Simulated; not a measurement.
# What HF and r²SCAN cost for CH4AlGeN

CH4AlGeN has 8 atoms, and is taken here as neutral and with spin multiplicity 1. A run at the r²SCAN-D4/def2-SVP level (98 basis functions) finished in 3.3 s, on 2 threads of an Intel Xeon at 2.5 GHz (Skylake/Cascade Lake). Every run below took under ten seconds.

Neighbour distances include: Ge–N 1.94 Å, Al–C 2.07 Å, C–N 1.17 Å, Ge–H 1.62 Å. Single points, run with an electronic-structure code. Each one ran with 2 threads of an Intel Xeon at 2.5 GHz (Skylake/Cascade Lake).
- r²SCAN-D4 (def2-SVP, 98 functions; no search from other starts): 3.3 s; energy −2414.12258 hartree, HOMO–LUMO gap 3.23 eV
- HF (STO-3G, 41 functions): 0.59 s; energy −2384.14144 hartree

No ratio is drawn from the two times, since the runs differ in settings.

The r²SCAN-D4/def2-SVP run was launched with `dft run input.yaml --threads 2 --pin off --max-ram 4350MiB --events-out events.jsonl --progress --plain --runs-dir runs`.

Each time is the wall time of a single run on a shared host, where other jobs can slow it. The times of the program are those of a development build of December 2026. Unless noted, its times include a search for a lower state from other starts. The results hold for the settings shown, and need not be converged.
